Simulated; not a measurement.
# SnBrF2 at 11 levels of theory: results, times and hardware

SnBrF2 (SMILES [F][Sn]([F])[Br]) has 4 atoms, and is taken here as neutral and with spin multiplicity 2. A run at the CCSD(T)/def2-TZVPP level (160 basis functions) took 74 s, on 4 threads of an AMD EPYC 7B13 (Zen 3). Every run below took under five minutes.

Neighbour distances: Sn–Br 2.48 Å, Sn–F 1.91 Å. Single points, run with an electronic-structure code. Settings: unrestricted; core potential. Hardware for each run: 4 threads of an AMD EPYC 7B13 (Zen 3).

| Method | Basis | Energy (hartree) | Correlation energy (hartree) | Dipole (D) | Wall time | Notes |
| --- | --- | --- | --- | --- | --- | --- |
| LDA | def2-TZVPP (160 functions) | −2983.17306 | – | – | 2.8 s |  |
| revPBE-D4 | def2-TZVPP (160 functions) | −2988.09597 | – | – | 4.6 s |  |
| B97M-V | def2-TZVPP (160 functions) | −2987.79340 | – | – | 6.0 s |  |
| r²SCAN-D4 | def2-TZVPP (160 functions) | −2988.31879 | – | 2.67 | 4.0 s | also forces |
| CAM-B3LYP-D4 | def2-TZVPP (160 functions) | −2988.39740 | – | – | 3.2 s |  |
| HSE06-D4 | def2-TZVPP (160 functions) | −2987.84363 | – | – | 2.8 s |  |
| PBE0-D4 | def2-TZVPP (160 functions) | −2987.84831 | – | – | 2.8 s |  |
| PBE-QIDH | def2-TZVPP (160 functions) | −2987.31200 | – | – | 4.7 s | 15 frozen orbitals |
| MP2 | def2-QZVPP (285 functions) | −2986.54600 | −1.64775 | – | 12 s | 15 frozen orbitals |
| RPA@PBE | def2-TZVPP (160 functions) | −2986.31454 | −1.55789 | – | 8.5 s | 15 frozen orbitals |
| CCSD(T) | def2-TZVPP (160 functions) | −2985.93105 | −1.09580 | – | 74 s | 15 frozen orbitals |

No ratio to LDA/def2-TZVPP is drawn for the higher levels, because of different settings or searches for a lower state.

The CCSD(T)/def2-TZVPP run was launched with `dft run in.yaml --threads 4 --pin off --events-out ev --progress --plain --max-ram 10444MiB`.

Times are wall-clock times, each measured once on a host shared with other jobs, which makes it rough. The program was a development build of December 2026, and later builds may differ in speed. Unless noted, its times include a search for a lower state from other starts. The results hold for the settings shown, and need not be converged.
